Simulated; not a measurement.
# How long does r²SCAN take for Si2N2H7?

Si2N2H7 (SMILES [NH3+][SiH2]N=[SiH2]) has 11 atoms, and is taken here with a charge of +1 and with spin multiplicity 1. A run at the r²SCAN-D4/def2-SVP level (99 basis functions) took 1.6 s, on 2 threads of an Intel Xeon Platinum 8259CL (Cascade Lake).

Neighbour distances: Si–N 1.64 to 1.96 Å, Si–H 1.45 to 1.46 Å, N–H 1.02 Å. Single points, computed with an electronic-structure code. Hardware for each run: 2 threads of an Intel Xeon Platinum 8259CL (Cascade Lake).

| Method | Basis | Energy (hartree) | HOMO–LUMO gap (eV) | Wall time | Notes |
| --- | --- | --- | --- | --- | --- |
| r²SCAN-D4 | def2-SVP (99 functions) | −692.09895 | 4.07 | 1.6 s | no search from other starts |
| HF | STO-3G (35 functions) | −682.59640 | – | 0.20 s |  |

No cost ratio is given, since the runs differ in settings.

The r²SCAN-D4/def2-SVP run was launched with `dft run input.yaml --threads 2 --pin off --max-ram 4350MiB --events-out events.jsonl --progress --plain --runs-dir runs`.

Times are wall-clock times, each measured once on a host shared with other jobs, which makes it rough. The program was a development build of December 2026, and later builds may differ in speed. Unless noted, its times include a search for a lower state from other starts. Results belong to these settings; their convergence is not shown here.
